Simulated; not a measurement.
# ZnSnSiH4O at 2 levels of theory: results, times and hardware

ZnSnSiH4O has 8 atoms, and is taken here as neutral and with spin multiplicity 1. A run at the r²SCAN-D4/def2-SVP level (109 basis functions) needed 3.3 s, on 2 threads of an Arm Neoverse V2. Every run below took under ten seconds.

Neighbour distances include: Zn–Sn 2.54 Å, Sn–Si 2.60 Å, Zn–O 2.23 Å, Si–O 1.53 Å. No bond of normal length joins ZnSnSiH2O, H and H, which come within 0.81 Å. Single points, run with an electronic-structure code. Each one ran with 2 threads of an Arm Neoverse V2.

| Method | Basis | Energy (hartree) | HOMO–LUMO gap (eV) | Wall time | Notes |
| --- | --- | --- | --- | --- | --- |
| r²SCAN-D4 | def2-SVP (109 functions) | −2360.37151 | 2.00 | 3.3 s | no search from other starts; core potential |
| HF | STO-3G (63 functions) | −8082.24132 | – | 8.4 s |  |

No ratio is drawn from the two times, since the runs differ in settings.

The r²SCAN-D4/def2-SVP run was launched with `dft run input.yaml --threads 2 --pin off --max-ram 4350MiB --events-out events.jsonl --progress --plain --runs-dir runs`.

Each time is the wall time of a single run on a shared host, where other jobs can slow it. The program was a development build of December 2026, and later builds may differ in speed. Unless noted, its times include a search for a lower state from other starts. Results belong to these settings; their convergence is not shown here.
